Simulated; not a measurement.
# How long does CCSD(T) take for C2H9NSSi2?

C2H9NSSi2 (SMILES C=C[SiH](N)S[SiH3]) has 15 atoms, and is taken here as neutral and with spin multiplicity 1. A run at the CCSD(T)/def2-SVP level (141 basis functions) needed 18 s, on 4 threads of an Arm Neoverse V2. Every run below took under a minute.

Neighbour distances include: Si–S 2.16 to 2.18 Å, Si–N 1.73 Å, Si–C 1.87 Å, C–C 1.35 Å. Single points, computed with an electronic-structure code. Hardware for each run: 4 threads of an Arm Neoverse V2.

| Method | Basis | Energy (hartree) | Correlation energy (hartree) | Wall time | Notes |
| --- | --- | --- | --- | --- | --- |
| MP2 | def2-TZVPP (345 functions) | −1111.94408 | −0.96411 | 9.6 s | 18 frozen orbitals |
| CCSD(T) | def2-SVP (141 functions) | −1111.34573 | −0.86915 | 18 s | 18 frozen orbitals |

No cost ratio is given, since the runs differ in settings.

Another geometry was used too. Neighbour distances include: Si–S 2.13 to 2.17 Å, Si–N 1.71 Å, Si–C 1.88 Å, C–C 1.32 Å. Single point, run with an electronic-structure code. Settings: def2-SVP (141 functions); no search from other starts. r²SCAN-D4 took 1.9 s on 4 threads of an Arm Neoverse V2. Result: energy −1113.04188 hartree.

The CCSD(T)/def2-SVP run was launched with `dft run input.yaml --threads 4 --pin off --max-ram 7830MiB --events-out events.jsonl --progress --plain --runs-dir runs`.

Each time is the wall time of a single run on a shared host, where other jobs can slow it. The program was a development build of December 2026, and later builds may differ in speed. Unless noted, its times include a search for a lower state from other starts. The results hold for the settings shown, and need not be converged.
